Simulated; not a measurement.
# Timings for C6H6FNO: r²SCAN, CCSD(T) and more

C6H6FNO (SMILES COc1ccnc(F)c1) has 15 atoms, and is taken here as neutral and with spin multiplicity 1. A run at the CCSD(T)/def2-SVP level (156 basis functions) took 2.3 min, on 2 threads of an Arm Neoverse V1. Every run below took under five minutes.

Neighbour distances include: C–F 1.33 Å, C–O 1.34 to 1.40 Å, C–N 1.30 to 1.34 Å, C–C 1.38 to 1.41 Å. Single points, computed with an electronic-structure code. Each run used 2 threads of an Arm Neoverse V1.

| Method | Basis | Energy (hartree) | Correlation energy (hartree) | Wall time | Notes |
| --- | --- | --- | --- | --- | --- |
| MP2 | def2-TZVPP (363 functions) | −461.24227 | −1.62031 | 32 s | 9 frozen orbitals |
| CCSD(T) | def2-SVP (156 functions) | −460.48351 | −1.39505 | 2.3 min | 9 frozen orbitals |

No ratio is drawn from the two times, since the runs differ in settings.

Another geometry was used too. Neighbour distances include: C–F 1.34 Å, C–O 1.35 to 1.41 Å, C–N 1.31 to 1.33 Å, C–C 1.38 to 1.40 Å. Single point, run with an electronic-structure code. Settings: def2-SVP (156 functions); no search from other starts. r²SCAN-D4 took 4.8 s on 2 threads of an Arm Neoverse V1. Result: energy −461.47189 hartree, HOMO–LUMO gap 5.18 eV.

The CCSD(T)/def2-SVP run was launched with `dft run input.yaml --threads 2 --pin off --max-ram 5220MiB --events-out events.jsonl --progress --plain --runs-dir runs`.

Each time is the wall time of a single run on a host shared with other jobs, which makes it rough. The times of the program are those of a development build of December 2026. Unless noted, its times include a search for a lower state from other starts. The results hold for the settings shown, and need not be converged.
